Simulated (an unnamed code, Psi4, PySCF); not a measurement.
# SiHI3: results and run times by method

SiHI3 (SMILES I[SiH](I)I) has 5 atoms, and is taken here as neutral and with spin multiplicity 1. A run at the CCSD(T)/def2-TZVPP level (206 basis functions) finished in 57 s in the unnamed code, on 4 threads of an Intel Xeon 6975P-C (Granite Rapids).

Neighbour distances: Si–I 2.43 Å, Si–H 1.48 Å. Single points, computed with the unnamed code. Settings: core potential. Each one ran with 4 threads of an Intel Xeon 6975P-C (Granite Rapids).

| Method | Basis | Energy (hartree) | Correlation energy (hartree) | HOMO–LUMO gap (eV) | Dipole (D) | Wall time | Notes |
| --- | --- | --- | --- | --- | --- | --- | --- |
| LDA | def2-TZVPP (206 functions) | −1180.95023 | – | 3.67 | – | 1.1 s |  |
| BLYP-D4 | def2-TZVPP (206 functions) | −1183.19537 | – | 3.65 | – | 1.1 s |  |
| B97M-V | def2-TZVPP (206 functions) | −1183.22817 | – | 4.30 | – | 4.0 s |  |
| r²SCAN-D4 | def2-TZVPP (206 functions) | −1183.67803 | – | 4.24 | 0.33 | 2.5 s | also forces |
| HF | def2-SVPD (137 functions) | −1179.50112 | – | – | – | 1.0 s |  |
| HSE06-D4 | def2-TZVPP (206 functions) | −1183.27026 | – | 4.86 | – | 2.5 s |  |
| PBE0-D4 | def2-TZVPP (206 functions) | −1183.28136 | – | 5.61 | – | 2.2 s |  |
| r²SCAN0-D4 | def2-TZVPP (206 functions) | −1183.60054 | – | 5.91 | – | 3.4 s |  |
| B2PLYP | def2-TZVPP (206 functions) | −1182.72846 | – | – | – | 3.9 s | 17 frozen orbitals |
| MP2 | def2-QZVPP (346 functions) | −1181.77613 | −2.13255 | – | – | 8.5 s | 17 frozen orbitals |
| RPA@PBE | def2-TZVPP (206 functions) | −1181.62113 | −2.03810 | – | – | 3.5 s | 17 frozen orbitals |
| CCSD(T) | def2-TZVPP (206 functions) | −1181.19300 | −1.56188 | – | – | 57 s | 17 frozen orbitals |

At the same numerical settings on the same kind of machine, B2PLYP/def2-TZVPP took about 3.7 times as long as LDA/def2-TZVPP, RPA@PBE/def2-TZVPP about 3.3 times and CCSD(T)/def2-TZVPP about 54 times. No ratio to LDA/def2-TZVPP is drawn for r²SCAN-D4/def2-TZVPP or MP2/def2-QZVPP, since the runs differ in settings.

Neighbour distances: Si–I 2.43 Å, Si–H 1.48 Å. Single points, run with Psi4 1.11. Settings: def2-SVP (101 functions); core potential.

| Method | Energy (hartree) | Correlation energy (hartree) | HOMO–LUMO gap (eV) | Dipole (D) | Hardware | Notes |
| --- | --- | --- | --- | --- | --- | --- |
| PBE | −1183.02872 | – | 3.73 | 0.38 | 1 thread, AMD EPYC 7R43 (Zen 3) |  |
| r²SCAN | −1183.54058 | – | 4.22 | 0.46 | 1 thread, Intel Xeon Platinum 8581C (Emerald Rapids) | also forces |
| HF | −1179.49392 | – | 11.40 | 0.66 | 1 thread, AMD EPYC 7R43 (Zen 3) | also forces |
| PBE0 | −1183.13727 | – | 5.62 | 0.47 | 1 thread, Intel Xeon Platinum 8581C (Emerald Rapids) |  |
| DSD-PBEP86 | −1181.45727 | – | – | – | 1 thread, Intel Xeon 6975P-C (Granite Rapids) | 17 frozen orbitals; density fitting for correlation |
| MP2 | −1179.94288 | −0.44896 | – | – | 1 thread, AMD EPYC 7R43 (Zen 3) | 17 frozen orbitals |
| MP3 | −1179.96663 | −0.47271 | – | – | 1 thread, Intel Xeon 6975P-C (Granite Rapids) | 17 frozen orbitals |
| CCSD | −1179.97025 | −0.47633 | – | – | 1 thread, AMD EPYC 7R43 (Zen 3) | 17 frozen orbitals |

MP2 gives 94 % of the correlation energy of CCSD.

Neighbour distances: Si–I 2.43 Å, Si–H 1.48 Å. Single points, run with PySCF 2.14.0. Settings: density fitting; core potential. Hardware for each run: 2 threads of an Intel Xeon 6975P-C (Granite Rapids).

| Method | Basis | Energy (hartree) | Correlation energy (hartree) | HOMO–LUMO gap (eV) | Dipole (D) | Notes |
| --- | --- | --- | --- | --- | --- | --- |
| PBE-D4 | def2-TZVPP (206 functions) | −1183.17615 | – | 3.74 | 0.27 |  |
| r²SCAN-D4 | def2-TZVPP (206 functions) | −1183.67802 | – | 4.24 | 0.33 |  |
| ωB97M-V | def2-TZVPP (206 functions) | −1183.28024 | – | 9.47 | 0.38 |  |
| B2PLYP | def2-TZVPP (206 functions) | −1182.72844 | – | – | – | 17 frozen orbitals |
| MP2 | def2-TZVPP (206 functions) | −1181.23871 | −1.60767 | – | – | 17 frozen orbitals |
| CCSD(T) | def2-TZVP (193 functions) | −1181.18789 | −1.55724 | – | – | 17 frozen orbitals |

The CCSD(T)/def2-TZVPP run was launched with `dft run in.yaml --threads 4 --pin off --events-out ev --progress --plain --max-ram 10444MiB`.

Times are wall-clock times, each measured once on a host shared with other jobs, which makes it rough. The times of the unnamed code are those of a development build of December 2026. Unless noted, its times include a search for a lower state from other starts. Results belong to these settings; their convergence is not shown here.
